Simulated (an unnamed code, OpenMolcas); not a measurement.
The cost of calculations on SnH2O2Cl

SnH2O2Cl (SMILES [OH][Sn]([OH])[Cl]) has 6 atoms, and is taken here as neutral and with spin multiplicity 4, which need not be its ground state. A run at the CCSD(T)/def2-SVP level (82 basis functions) took 2.8 min in the unnamed code, on 1 thread of an Arm Neoverse V2.

Neighbour distances: Sn–Cl 2.35 Å, Sn–O 1.96 to 1.97 Å, O–H 0.96 Å. Single points, computed with the unnamed code. Settings: def2-SVP (82 functions); unrestricted; core potential. Each one ran with 1 thread of an Arm Neoverse V2.

Method    Energy (hartree)  Correlation energy (hartree)  Wall time  Notes
BLYP      −825.61630        –                             45 s
PBE       −825.35060        –                             47 s
r²SCAN    −825.66707        –                             86 s
HF        −823.28883        –                             53 s
B3LYP     −825.76194        –                             51 s
HSE06     −825.35692        –                             56 s
PBE0      −825.37146        –                             38 s
PBE-QIDH  −824.92344        –                             85 s       11 frozen orbitals
MP2       −823.84825        −0.55942                      36 s       11 frozen orbitals
RPA@PBE0  −824.07628        −0.85248                      58 s       11 frozen orbitals
CCSD(T)   −823.89808        −0.60925                      2.8 min    11 frozen orbitals

No ratio to PBE is drawn for the higher levels, because of different settings or searches for a lower state. MP2 gives 92 % of the correlation energy of CCSD(T).

The geometry is the same as above. Single points, computed with OpenMolcas 26.06. Settings: def2-SVP (82 functions); core potential. Hardware for each run: 1 thread of an Intel Xeon 6975P-C (Granite Rapids).

Method   Energy (hartree)  Dipole (D)  Notes
revPBE   −825.60986        2.00        unrestricted
r²SCAN   −825.66703        2.47        unrestricted
HF       −823.28553        2.87        unrestricted
B3LYP    −825.76193        2.58        unrestricted
CCSD(T)  −823.89577        –           11 frozen orbitals; restricted open-shell

The CCSD(T) (unnamed code) run was launched with:
    dft run input.yaml --threads 1 --pin off --max-ram 3480MiB --events-out events.jsonl --progress --plain --runs-dir runs

Times are wall-clock times, each measured once on a shared host, where other jobs can slow it. The unnamed code was a development build of December 2026, and later builds may differ in speed. Unless noted, its times include a search for a lower state from other starts. Results belong to these settings; their convergence is not shown here.
